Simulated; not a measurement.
# C5H8 at 11 levels of theory: results, times and hardware

C5H8 (SMILES C=CC(=C)C) has 13 atoms, and is taken here as neutral and with spin multiplicity 3, which need not be its ground state. A run at the CCSD(T)/cc-pVDZ level (110 basis functions) needed 4.9 min, on 1 thread of an Arm Neoverse V1. Every run below took under ten minutes.

Neighbour distances: C–C 1.33 to 1.50 Å, C–H 1.08 to 1.09 Å. Single points, computed with an electronic-structure code. Settings: cc-pVDZ (110 functions); unrestricted. Hardware for each run: 1 thread of an Arm Neoverse V1.

| Method | Energy (hartree) | Correlation energy (hartree) | Wall time | Notes |
| --- | --- | --- | --- | --- |
| PBE | −194.91518 | – | 19 s |  |
| SVWN5 | −193.32636 | – | 11 s |  |
| r²SCAN | −195.07597 | – | 38 s |  |
| HF | −193.87338 | – | 7.2 s |  |
| B3LYP | −195.19386 | – | 25 s |  |
| PBE0 | −194.95008 | – | 27 s |  |
| r²SCAN0 | −195.05950 | – | 59 s |  |
| B2PLYP | −194.95430 | – | 40 s | 5 frozen orbitals |
| MP2 | −194.50242 | −0.62904 | 8.1 s | 5 frozen orbitals |
| RPA@PBE | −194.92420 | −1.10149 | 31 s | 5 frozen orbitals |
| CCSD(T) | −194.60553 | −0.73215 | 4.9 min | 5 frozen orbitals |

No ratio to PBE is drawn for the higher levels, because of different settings or searches for a lower state. ⟨S²⟩ of the unrestricted determinant reaches 2.16, against 2.00 for a pure spin state. MP2 gives 86 % of the correlation energy of CCSD(T).

The CCSD(T) run was launched with `dft run in.yaml --threads 1 --pin off --max-ram 3480MiB --events-out events.jsonl --progress --plain --runs-dir runs`.

Each time is the wall time of a single run on a host shared with other jobs, which makes it rough. The program was a development build of December 2026, and later builds may differ in speed. Unless noted, its times include a search for a lower state from other starts. Results belong to these settings; their convergence is not shown here.
